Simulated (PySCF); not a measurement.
# Timings for C3H6BCl: revPBE, PBE0 and more

C3H6BCl (SMILES BC(=C)CCl) has 11 atoms, and is taken here as neutral and with spin multiplicity 1. An NMR calculation at the PBE0/def2-TZVP level (197 basis functions) needed 46 s in PySCF, on 1 thread of an Intel Xeon at 2.5 GHz. Every run below took under a minute.

Neighbour distances include: C–Cl 1.80 Å, C–C 1.34 to 1.50 Å, B–C 1.55 Å, C–H 1.08 to 1.09 Å. NMR calculations, computed with PySCF 2.14.0 (with in-house routines). Settings: density fitting. Each one ran with 1 thread of an Intel Xeon at 2.5 GHz.

| Method | Basis | Mean C shielding (ppm) | Mean H shielding (ppm) | HOMO–LUMO gap (eV) | Wall time |
| --- | --- | --- | --- | --- | --- |
| revPBE | pcSseg-1 (122 functions) | 58.5 | 25.65 | 3.77 | 43 s |
| LC-ωPBE | pcSseg-1 (122 functions) | 64.4 | 25.59 | 10.94 | 44 s |
| PBE0 | def2-TZVP (197 functions) | 63.8 | 25.77 | 5.92 | 46 s |

No ratio to revPBE/pcSseg-1 is drawn for LC-ωPBE/pcSseg-1 or PBE0/def2-TZVP, because of different settings or possibly different loads on the hosts.

Each time is the wall time of a single run on a host shared with other jobs, which makes it rough. The results hold for the settings shown, and need not be converged.
